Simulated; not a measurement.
What PBE and CCSD(T) cost for C3H8BGa

C3H8BGa has 13 atoms, and is taken here as neutral and with spin multiplicity 1. A run at the CCSD(T)/def2-TZVPP level (284 basis functions) finished in 5.8 min, on 4 threads of an Arm Neoverse V1. Every run below took under ten minutes.

Neighbour distances include: Ga–C 2.00 to 2.04 Å, Ga–B 2.21 Å, C–C 1.51 Å, B–C 1.54 to 1.56 Å. Single points, run with an electronic-structure code. Each run used 4 threads of an Arm Neoverse V1.

Method     Basis                       Energy (hartree)  Correlation energy (hartree)  HOMO–LUMO gap (eV)  Dipole (D)  Wall time  Notes
PBE-D4     def2-TZVPP (284 functions)  −2068.35729       –                             2.99                1.54        3.6 s      also forces
r²SCAN-D4  def2-TZVPP (284 functions)  −2068.75321       –                             3.44                1.54        7.0 s      also forces
PBE0-D4    def2-TZVPP (284 functions)  −2068.42508       –                             4.84                –           4.3 s
ωB97M-V    def2-TZVPP (284 functions)  −2068.66437       –                             8.67                1.62        17 s       also forces
ωB97X-V    def2-TZVPP (284 functions)  −2068.63726       –                             9.00                –           11 s
B2PLYP     def2-TZVPP (284 functions)  −2068.34326       –                             –                   –           8.0 s      13 frozen orbitals
MP2        def2-QZVPP (557 functions)  −2067.38662       −1.14003                      –                   –           41 s       13 frozen orbitals
CCSD(T)    def2-TZVPP (284 functions)  −2067.13013       −0.92991                      –                   –           5.8 min    13 frozen orbitals

At the same numerical settings on the same kind of machine, r²SCAN-D4/def2-TZVPP took about 2.0 times as long as PBE-D4/def2-TZVPP, and ωB97M-V/def2-TZVPP about 4.6 times. No ratio to PBE-D4/def2-TZVPP is drawn for the other higher levels, since the runs differ in settings.

The CCSD(T)/def2-TZVPP run was launched with:
    dft run in.yaml --threads 4 --pin off --events-out ev --progress --plain --max-ram 10444MiB

Each time is the wall time of a single run on a shared host, where other jobs can slow it. The times of the program are those of a development build of December 2026. Unless noted, its times include a search for a lower state from other starts. The results hold for the settings shown, and need not be converged.
